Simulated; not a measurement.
# How long does CCSD(T) take for CH3AlIn?

CH3AlIn (SMILES [AlH][CH2][In]) has 6 atoms, and is taken here as neutral and with spin multiplicity 2. A run at the CCSD(T)/def2-SVP level (73 basis functions) finished in 14 s, on 1 thread of an Intel Xeon Platinum 8259CL (Cascade Lake).

Neighbour distances: In–C 2.27 Å, Al–C 1.93 Å, Al–H 1.62 Å, C–H 1.11 Å. Single points, run with an electronic-structure code. Settings: unrestricted; core potential. Each run used 1 thread of an Intel Xeon Platinum 8259CL (Cascade Lake).

| Method | Basis | Energy (hartree) | Correlation energy (hartree) | Dipole (D) | Wall time | Notes |
| --- | --- | --- | --- | --- | --- | --- |
| PBE0 | def2-TZVPD (163 functions) | −472.28298 | – | 1.97 | 13 s | also forces |
| MP2 | def2-TZVPP (165 functions) | −471.23438 | −0.50765 | – | 27 s | 10 frozen orbitals |
| CCSD(T) | def2-SVP (73 functions) | −470.89921 | −0.30605 | – | 14 s | 10 frozen orbitals |

No ratio to PBE0/def2-TZVPD is drawn for MP2/def2-TZVPP or CCSD(T)/def2-SVP, since the runs differ in settings.

Another geometry was used too. Neighbour distances: In–C 2.34 Å, Al–C 1.98 Å, Al–H 1.63 Å, C–H 1.12 Å. Single point, computed with an electronic-structure code. Settings: def2-SVP (73 functions); unrestricted; no search from other starts; core potential. r²SCAN-D4 took 3.9 s on 1 thread of an Intel Xeon Platinum 8259CL (Cascade Lake). Result: energy −472.32381 hartree.

The CCSD(T)/def2-SVP run was launched with `dft run input.yaml --threads 1 --pin off --max-ram 2610MiB --events-out events.jsonl --progress --plain --runs-dir runs`.

Times are wall-clock times, each measured once on a host shared with other jobs, which makes it rough. The times of the program are those of a development build of December 2026. Unless noted, its times include a search for a lower state from other starts. The results hold for the settings shown, and need not be converged.
